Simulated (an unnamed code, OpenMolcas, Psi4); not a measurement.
# The cost of calculations on AlNH3OF

AlNH3OF has 7 atoms, and is taken here with a charge of +1 and with spin multiplicity 2. A run at the CCSD(T)/cc-pVDZ level (75 basis functions) took 43 s in the unnamed code, on 1 thread of an Arm Neoverse V1.

Neighbour distances include: Al–F 1.64 Å, Al–O 1.69 Å, Al–N 1.76 Å, O–H 0.95 Å. Single points, computed with the unnamed code. Settings: cc-pVDZ (75 functions); unrestricted. Hardware for each run: 1 thread of an Arm Neoverse V1.

| Method | Energy (hartree) | Correlation energy (hartree) | Wall time | Notes |
| --- | --- | --- | --- | --- |
| PBE | −473.46733 | – | 18 s |  |
| SVWN5 | −471.15634 | – | 8.7 s |  |
| r²SCAN | −473.71813 | – | 24 s |  |
| HF | −472.26089 | – | 3.3 s |  |
| HSE06 | −473.47288 | – | 13 s |  |
| PBE0 | −473.48841 | – | 12 s |  |
| ωB97M-V | −473.75953 | – | 1.9 min |  |
| PBE-QIDH | −473.31763 | – | 12 s | 8 frozen orbitals |
| MP2 | −472.82855 | −0.56765 | 5.1 s | 8 frozen orbitals |
| RPA@PBE | −473.11074 | −0.92910 | 26 s | 8 frozen orbitals |
| CCSD(T) | −472.86293 | −0.60204 | 43 s | 8 frozen orbitals |

No ratio to PBE is drawn for the higher levels, because of different settings or searches for a lower state. MP2 gives 94 % of the correlation energy of CCSD(T).

The geometry is the same as above. Single points, run with Psi4 1.11. Settings: cc-pVDZ (75 functions); unrestricted.

| Method | Energy (hartree) | Correlation energy (hartree) | Hardware | Notes |
| --- | --- | --- | --- | --- |
| SVWN5 | −471.15634 | – | 1 thread, AMD EPYC 7R43 (Zen 3) | also forces |
| M06-L | −473.82260 | – | 1 thread, AMD EPYC 7R43 (Zen 3) | also forces |
| HF | −472.26089 | – | 1 thread, Intel Xeon Platinum 8488C (Sapphire Rapids) | also forces |
| B3LYP | −473.86407 | – | 1 thread, AMD EPYC 7R43 (Zen 3) | also forces |
| B2PLYP | −473.53890 | – | 1 thread, AMD EPYC 7R43 (Zen 3) | 8 frozen orbitals; density fitting for correlation |
| MP2 | −472.82855 | −0.56765 | 1 thread, Intel Xeon Platinum 8488C (Sapphire Rapids) | 8 frozen orbitals |
| MP3 | −472.83950 | −0.57861 | 1 thread, AMD EPYC 7R43 (Zen 3) | 8 frozen orbitals |
| CCSD(T) | −472.86293 | −0.60204 | 1 thread, AMD EPYC 7R43 (Zen 3) | 8 frozen orbitals |

MP2 gives 94 % of the correlation energy of CCSD(T).

The geometry is the same as above. Single points, computed with OpenMolcas 26.06. Settings: cc-pVDZ (75 functions). Each run used 1 thread of an AMD EPYC 7R43 (Zen 3).

| Method | Energy (hartree) | Notes |
| --- | --- | --- |
| PBE | −473.46733 | unrestricted |
| r²SCAN | −473.71814 | unrestricted |
| HF | −472.26089 | unrestricted |
| B3LYP | −473.86407 | unrestricted |
| CCSD(T) | −472.86289 | 8 frozen orbitals; restricted open-shell |

No ratio to PBE is drawn for r²SCAN, B3LYP or CCSD(T), because of different settings or possibly different loads on the hosts.

The CCSD(T) (unnamed code) run was launched with `dft run run.yaml --threads 1 --pin off --max-ram 3480MiB --events-out events.jsonl --progress --plain --runs-dir runs`.

Each time is the wall time of a single run on a shared host, where other jobs can slow it. The times of the unnamed code are those of a development build of December 2026. Unless noted, its times include a search for a lower state from other starts. Results belong to these settings; their convergence is not shown here.
